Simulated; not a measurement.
# The cost of calculations on C6H7BO

C6H7BO (SMILES BC1=CC=CC1C=O) has 15 atoms, and is taken here as neutral and with spin multiplicity 1. A run at the r²SCAN-D4/def2-SVP level (147 basis functions) finished in 4.2 s, on 2 threads of an Arm Neoverse V1. Every run below took under ten seconds.

Neighbour distances include: C–O 1.20 Å, C–C 1.35 to 1.51 Å, B–C 1.53 Å, C–H 1.07 to 1.11 Å. Single points, computed with an electronic-structure code. Hardware for each run: 2 threads of an Arm Neoverse V1.

| Method | Basis | Energy (hartree) | HOMO–LUMO gap (eV) | Wall time | Notes |
| --- | --- | --- | --- | --- | --- |
| r²SCAN-D4 | def2-SVP (147 functions) | −332.41807 | 3.10 | 4.2 s | no search from other starts |
| HF | STO-3G (47 functions) | −326.62771 | – | 0.34 s |  |

No ratio is drawn from the two times, since the runs differ in settings.

The r²SCAN-D4/def2-SVP run was launched with `dft run input.yaml --threads 2 --pin off --max-ram 5220MiB --events-out events.jsonl --progress --plain --runs-dir runs`.

Times are wall-clock times, each measured once on a host shared with other jobs, which makes it rough. The program was a development build of December 2026, and later builds may differ in speed. Unless noted, its times include a search for a lower state from other starts. Results belong to these settings; their convergence is not shown here.
